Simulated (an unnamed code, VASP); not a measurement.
# What PBE and HSE06 cost for MoSeS

The system is a slab of composition MoSeS. A run at the HSE06 level (3 atoms, 6×6×1 k mesh) finished in 46 s in the unnamed code, on 4 threads of an Arm Neoverse V2.

Cell: 3 atoms, edges of 3.250, 3.250 and 30.775 Å, angles of 90°, 90° and 120°. Single points with forces and stress, run with the unnamed code. Settings: no spin polarisation.

| Method | Basis | k mesh | Gap (eV) | Largest force (eV/Å) | Wall time | Hardware | Notes |
| --- | --- | --- | --- | --- | --- | --- | --- |
| PBE | PAW, 420 eV | 6×6×1 | 1.50 | 0.283 | 1.3 s | 4 threads, Arm Neoverse V2 |  |
| r²SCAN | PAW, 500 eV | 12×12×1 | 1.57 | 0.004 | 17 s | 2 threads, Arm Neoverse V2 | also bands on a path |
| HF | PAW, 420 eV | 6×6×1 | 5.39 | 0.649 | 35 s | 1 × NVIDIA H100 + 2 threads, AMD EPYC 7R13 (Zen 3) | also bands on a path |
| HSE06 | PAW, 420 eV | 6×6×1 | 2.00 | 0.304 | 46 s | 4 threads, Arm Neoverse V2 |  |
| PBE0 | PAW, 420 eV | 6×6×1 | 2.66 | 0.300 | 32 s | 1 × NVIDIA H100 + 2 threads, AMD EPYC 7R13 (Zen 3) | also bands on a path |

On like hardware and at like settings, HSE06 took about 36 times as long as PBE. No ratio to PBE is drawn for r²SCAN or PBE0, since the runs differ in hardware and settings. From PBE to HSE06 the gap goes from 1.50 to 2.00 eV.

The cell is the same as above. Single points with forces and stress, computed with VASP 6.6.1. Settings: no spin polarisation.

| Method | Basis | k mesh | Gap (eV) | Largest force (eV/Å) | Hardware |
| --- | --- | --- | --- | --- | --- |
| PBE | PAW (Mo_sv, S, Se), 400 eV | 9×9×1 | 1.51 | 0.316 | 1 MPI rank, Intel Xeon Platinum 8481C (Sapphire Rapids) |
| r²SCAN | PAW (Mo_sv, S, Se), 440 eV | 9×9×1 | 1.58 | 0.039 | 1 MPI rank, Intel Xeon Platinum 8481C (Sapphire Rapids) |
| HSE06 | PAW (Mo_sv, S, Se), 400 eV | 6×6×1 | 2.00 | 0.312 | 1 MPI rank, AMD EPYC 7R13 (Zen 3) |

The starting cell is the same as above. Relaxation of the atoms and part of the cell, computed with the unnamed code. Further output: fields on a grid. Settings: plane waves to 420 eV with PAW; a 6×6×1 k mesh; no spin polarisation. HSE06 took 2.8 min on one NVIDIA H100 GPU and 2 threads of an AMD EPYC 7R13 (Zen 3). Result: gap 2.11 eV.

Another structure of this composition, at the start: 3 atoms, edges of 3.223, 3.223 and 30.291 Å, angles of 90°, 90° and 120°. Relaxations of the atoms and part of the cell, computed with the unnamed code. Settings: a 12×12×1 k mesh; no spin polarisation. Each one ran with 4 threads of an Arm Neoverse V2.

| Method | Basis | Gap (eV) | Wall time |
| --- | --- | --- | --- |
| PBEsol | PAW, 420 eV | none | 14 s |
| r²SCAN | PAW, 500 eV | none | 35 s |

No ratio is drawn from the two times, since the runs differ in settings.

The HSE06 (unnamed code, single point) run was launched with `dft run input.yaml --threads 4 --pin off --max-ram 4608MiB --backend cpu --events-out ev --progress --plain --runs-dir out`.

Times are wall-clock times, each measured once on a shared host, where other jobs can slow it. Other jobs may have used the GPU too. The unnamed code was a development build of December 2026, and later builds may differ in speed. Gaps lie between the cell's highest filled and lowest empty level on the k mesh. The results hold for the settings shown, and need not be converged.
